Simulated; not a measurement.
# Timings for CH6AlClOSi: ωB97 and B2PLYP

CH6AlClOSi has 11 atoms, and is taken here with a charge of +1 and with spin multiplicity 2. A run at the B2PLYP/cc-pVTZ-DK level (246 basis functions) finished in 30 s, on 4 threads of an Arm Neoverse V2. Every run below took under five minutes.

Neighbour distances include: Al–Cl 2.10 Å, Al–O 1.65 Å, Si–C 1.84 Å, Al–C 1.94 Å. The geometry need not be a minimum. Single point with forces, computed with an electronic-structure code. Settings: cc-pVTZ-DK (246 functions); restricted open-shell. ωB97 took 82 s on 4 threads of an Arm Neoverse V2. Result: energy −1111.39032 hartree.

Another geometry was used too. Neighbour distances include: Al–Cl 2.17 Å, Al–O 1.69 Å, Si–C 1.86 Å, Al–C 1.85 Å. The geometry need not be a minimum. Single point, computed with an electronic-structure code. Settings: cc-pVTZ-DK (246 functions); unrestricted. B2PLYP (17 frozen orbitals) took 30 s on 4 threads of an Arm Neoverse V2. Result: energy −1110.96010 hartree.

The B2PLYP run was launched with `dft run in.yaml --threads 4 --pin off --events-out ev --progress --plain --max-ram 10444MiB`.

Times are wall-clock times, each measured once on a host shared with other jobs, which makes it rough. The times of the program are those of a development build of December 2026. Unless noted, its times include a search for a lower state from other starts. The results hold for the settings shown, and need not be converged.
